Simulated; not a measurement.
# The cost of calculations on Hf3Ge

The system is a crystal of composition Hf3Ge. A relaxation of cell and atoms at the r²SCAN level (4 atoms, 16×16×16 k mesh) finished in 15 min, on 1 thread of an Arm Neoverse V2.

Starting cell: 4 atoms, space group I4/mmm, edges of 5.503 Å, angles of 135.3°, 135.3° and 65.1°, 20.34 Å³ per atom. Relaxations of cell and atoms, computed with an electronic-structure code. Settings: no spin polarisation.

| Method | Basis | k mesh | Relaxed volume (Å³/atom) | Gap (eV) | Wall time | Hardware | Notes |
| --- | --- | --- | --- | --- | --- | --- | --- |
| PBE | PAW, 420 eV | 16×16×16 | 20.36 | none | 7.6 min | 1 thread, Intel Xeon at 2.7 GHz |  |
| PBEsol | PAW, 420 eV | 14×14×14 | 19.51 | none | 7.7 min | 1 thread, Arm Neoverse V1 | also fields on a grid |
| r²SCAN | PAW, 500 eV | 16×16×16 | 20.04 | none | 15 min | 1 thread, Arm Neoverse V2 |  |

No ratio to PBE is drawn for r²SCAN, since the runs differ in hardware and settings.

The r²SCAN run was launched with `dft run input.yaml --threads 1 --pin off --max-ram 3072MiB --backend cpu --events-out ev --progress --plain --runs-dir out`.

Times are wall-clock times, each measured once on a host shared with other jobs, which makes it rough. The times of the program are those of a development build of December 2026. The results hold for the settings shown, and need not be converged.
